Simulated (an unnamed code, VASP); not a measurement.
# Y9: results and run times by method

The system is a slab of composition Y9. A run at the r²SCAN level (9 atoms, 6×6×1 k mesh) needed 53 s in the unnamed code, on 2 threads of an AMD EPYC 7R13 (Zen 3).

Cell: 9 atoms, edges of 6.183, 6.183 and 25.613 Å, angles of 90°, 90° and 120°. Single point with forces, stress and fields on a grid, run with VASP 6.6.1. Settings: plane waves to 400 eV with PAW (Y_sv); a 6×6×1 k mesh; no spin polarisation; PBEsol-D4. Result: no gap, largest force 0.486 eV/Å.

Another structure of this composition: 9 atoms, edges of 6.363, 6.363 and 25.771 Å, angles of 90°, 90° and 120°. Single point with forces and fields on a grid, run with the unnamed code. Settings: plane waves to 500 eV with PAW (an earlier set); a 6×6×1 k mesh; no spin polarisation. r²SCAN took 53 s on 2 threads of an AMD EPYC 7R13 (Zen 3). Result: no gap, largest force 0.497 eV/Å.

The r²SCAN run was launched with `dft run input.yaml --threads 2 --pin off --max-ram 22528MiB --backend cpu --events-out ev --progress --plain --runs-dir out`.

Times are wall-clock times, each measured once on a host shared with other jobs, which makes it rough. The unnamed code was a development build of December 2026, and later builds may differ in speed. Results belong to these settings; their convergence is not shown here.
